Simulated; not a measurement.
# Timings for Hf2Ga: LDA, r²SCAN and more

The system is a crystal of composition Hf2Ga. A relaxation of cell and atoms at the r²SCAN level (6 atoms, 8×8×8 k mesh) took 3.5 min, on 2 threads of an Arm Neoverse V2. Every run below took under five minutes.

Starting cell: 6 atoms, space group I4/mcm, edges of 5.434 Å, angles of 103.8°, 103.8° and 121.6°, 19.89 Å³ per atom. Relaxations of cell and atoms, run with an electronic-structure code. Settings: an 8×8×8 k mesh; no spin polarisation. Each one ran with 2 threads of an Arm Neoverse V2.
- LDA (plane waves to 420 eV with PAW): 2.1 min; relaxed volume 18.49 Å³/atom, no gap
- PBEsol (plane waves to 420 eV with PAW): 1.8 min; relaxed volume 19.11 Å³/atom, no gap
- r²SCAN (plane waves to 500 eV with PAW; also fields on a grid): 3.5 min; relaxed volume 19.58 Å³/atom, no gap

No ratio to LDA is drawn for r²SCAN, since the runs differ in settings.

The r²SCAN run was launched with `dft run input.yaml --threads 2 --pin off --max-ram 5120MiB --backend cpu --events-out ev --progress --plain --runs-dir out`.

Each time is the wall time of a single run on a host shared with other jobs, which makes it rough. The program was a development build of December 2026, and later builds may differ in speed. The results hold for the settings shown, and need not be converged.
